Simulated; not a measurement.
BaCu16Ga15Se32 at 2 levels of theory: results, times and hardware

The system is a supercell of composition BaCu16Ga15Se32 with a charge of −1 per cell. A run at the HSE06 level (64 atoms, 1×1×1 shifted k mesh) took 48 s, on one NVIDIA GB200 GPU and 8 threads of an Arm Neoverse V2. Every run below took under a minute.

Cell: 64 atoms, edges of 11.140, 11.140 and 11.071 Å, angles of 90°, 21.47 Å³ per atom. Single point with forces, populations and analysis of states, computed with an electronic-structure code. Settings: plane waves to 420 eV with PAW; a 1×1×1 shifted k mesh; no spin polarisation; symmetry off. HSE06 took 48 s on one NVIDIA GB200 GPU and 8 threads of an Arm Neoverse V2. Result: gap 2.24 eV, largest force 0.486 eV/Å.

Starting cell: 64 atoms, edges of 11.140, 11.140 and 11.071 Å, angles of 90°, 21.47 Å³ per atom. Its atoms' positions may differ from those above. Relaxation of the atoms, computed with an electronic-structure code. Further output: populations. Settings: plane waves to 420 eV with PAW; a 1×1×1 shifted k mesh; no spin polarisation; symmetry off. PBEsol took 15 s on one NVIDIA GB200 GPU and 8 threads of an Arm Neoverse V2. Result: gap 1.13 eV.

The HSE06 run was launched with:
    dft run in.yaml --threads 8 --pin off --max-ram 118750MiB --runs-dir r --events-out ev --progress --plain --backend cuda --devices 0, --max-vram 170GiB

Each time is the wall time of a single run on a shared host, where other jobs can slow it. Other jobs may have used the GPU too. The times of the program are those of a development build of December 2026. Gaps lie between the cell's highest filled and lowest empty level on the k mesh. The results hold for the settings shown, and need not be converged.
